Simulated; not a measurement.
# Timings for Sb3Se2: PBE and r²SCAN

The system is a crystal of composition Sb3Se2. A run at the r²SCAN level (5 atoms, 12×12×12 k mesh) finished in 63 s, on 1 thread of an Intel Xeon 6975P-C (Granite Rapids).

Cell: 5 atoms, space group R-3m, edges of 9.940 Å, angles of 24°, 28.57 Å³ per atom. Single points with forces and stress, run with an electronic-structure code. Settings: a 12×12×12 k mesh; no spin polarisation. Each one ran with 1 thread of an Intel Xeon 6975P-C (Granite Rapids).

| Method | Basis | Gap (eV) | Pressure (GPa) | Largest force (eV/Å) | Wall time | Notes |
| --- | --- | --- | --- | --- | --- | --- |
| PBE | PAW, 420 eV | none | 0.0 | 0.003 | 2.0 min | also bands on a path, DOS, Bader charges, populations and fields on a grid |
| r²SCAN | PAW, 500 eV | none | −1.0 | 0.325 | 63 s |  |

No ratio is drawn from the two times, since the runs differ in settings.

The r²SCAN run was launched with `dft run input.yaml --threads 1 --pin off --max-ram 2560MiB --backend cpu --events-out ev --progress --plain --runs-dir out`.

Times are wall-clock times, each measured once on a shared host, where other jobs can slow it. The times of the program are those of a development build of December 2026. Results belong to these settings; their convergence is not shown here.
